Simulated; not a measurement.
# Timings for ZnCl2: PBE, HSE06 and more

The system is a crystal of composition ZnCl2. A run at the HSE06 level (6 atoms, 6×6×2 k mesh) needed 46 s, on 4 threads of an Arm Neoverse N1. Every run below took under a minute.

Cell: 6 atoms, space group P6_3/mmc, edges of 3.422, 3.422 and 12.309 Å, angles of 90°, 90° and 120°, 20.81 Å³ per atom. Single points with forces and stress, run with an electronic-structure code. Settings: no spin polarisation.

| Method | Basis | k mesh | Gap (eV) | Pressure (GPa) | Largest force (eV/Å) | Wall time | Hardware | Notes |
| --- | --- | --- | --- | --- | --- | --- | --- | --- |
| PBE | PAW, 420 eV | 6×6×2 | 3.32 | 2.9 | 0.115 | 2.4 s | 4 threads, Arm Neoverse N1 | also fields on a grid |
| r²SCAN | PAW, 500 eV | 12×12×2 | 3.93 | 0.9 | 0.020 | 13 s | 2 threads, Arm Neoverse V1 | also bands on a path |
| HSE06 | PAW, 420 eV | 6×6×2 | 4.69 | 1.7 | 0.065 | 46 s | 4 threads, Arm Neoverse N1 |  |

No ratio to PBE is drawn for r²SCAN or HSE06, since the runs differ in hardware or settings. From PBE to HSE06 the gap goes from 3.32 to 4.69 eV.

The HSE06 run was launched with `dft run input.yaml --threads 4 --pin off --max-ram 4608MiB --backend cpu --events-out ev --progress --plain --runs-dir out`.

Each time is the wall time of a single run on a shared host, where other jobs can slow it. The program was a development build of December 2026, and later builds may differ in speed. Gaps are read on the k mesh, which can miss the band edges. Results belong to these settings; their convergence is not shown here.
